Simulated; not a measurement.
The cost of calculations on Ga6P5H18

Ga6P5H18 has 29 atoms, and is taken here with a charge of −1 and with spin multiplicity 3, which need not be its ground state. A run at the PBE0-D4/def2-TZVP level (581 basis functions) took 18 s, on one NVIDIA H100 GPU and 2 threads of an AMD EPYC 7R13 (Zen 3). Every run below took under a minute.

Neighbour distances: Ga–P 2.36 to 2.46 Å, Ga–H 1.58 to 1.60 Å, P–H 1.43 Å. Single points, computed with an electronic-structure code. Settings: def2-TZVP (581 functions); unrestricted; no search from other starts; density fitting. Each one ran with one NVIDIA H100 GPU and 2 threads of an AMD EPYC 7R13 (Zen 3).

Method   Energy (hartree)  Wall time  Notes
PBE-D4   −13264.37059      12 s       started from an earlier run
PBE0-D4  −13264.75365      18 s

No cost ratio is given, since the runs differ in settings. The highest filled level lies above zero in at least one run, where the extra charge is then held only by the finite basis.

The PBE0-D4 run was launched with:
    dft run in.yaml --threads 2 --pin off --events-out ev --progress --plain --max-ram 32768MiB --backend cuda --devices 0, --max-vram 18GiB

Times are wall-clock times, each measured once on a host shared with other jobs, which makes it rough. Other jobs may have used the GPU too. The program was a development build of December 2026, and later builds may differ in speed. Results belong to these settings; their convergence is not shown here.
